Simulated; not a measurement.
# Timings for C2H6F3NOSi2: r²SCAN, CCSD(T) and more

C2H6F3NOSi2 (SMILES O=C[SiH2]N([SiH3])C(F)(F)F) has 15 atoms, and is taken here as neutral and with spin multiplicity 1. A run at the CCSD(T)/def2-SVP level (164 basis functions) finished in 5.8 min, on 2 threads of an AMD EPYC (Zen 3). Every run below took under ten minutes.

Neighbour distances include: Si–N 1.77 to 1.81 Å, Si–C 1.93 Å, C–F 1.35 to 1.36 Å, C–O 1.21 Å. Single points, computed with an electronic-structure code. Hardware for each run: 2 threads of an AMD EPYC (Zen 3).

| Method | Basis | Energy (hartree) | Correlation energy (hartree) | Wall time | Notes |
| --- | --- | --- | --- | --- | --- |
| MP2 | def2-TZVPP (385 functions) | −1086.73525 | −1.73399 | 59 s | 17 frozen orbitals |
| CCSD(T) | def2-SVP (164 functions) | −1085.61976 | −1.44340 | 5.8 min | 17 frozen orbitals |

No ratio is drawn from the two times, since the runs differ in settings.

Another geometry was used too. Neighbour distances include: Si–N 1.72 to 1.79 Å, Si–C 1.91 Å, C–F 1.35 Å, C–O 1.21 Å. Single point, computed with an electronic-structure code. Settings: def2-SVP (164 functions); no search from other starts. r²SCAN-D4 took 11 s on 2 threads of an AMD EPYC (Zen 3). Result: energy −1087.47649 hartree, HOMO–LUMO gap 3.43 eV.

The CCSD(T)/def2-SVP run was launched with `dft run input.yaml --threads 2 --pin off --max-ram 5220MiB --events-out events.jsonl --progress --plain --runs-dir runs`.

Times are wall-clock times, each measured once on a shared host, where other jobs can slow it. The program was a development build of December 2026, and later builds may differ in speed. Unless noted, its times include a search for a lower state from other starts. Results belong to these settings; their convergence is not shown here.
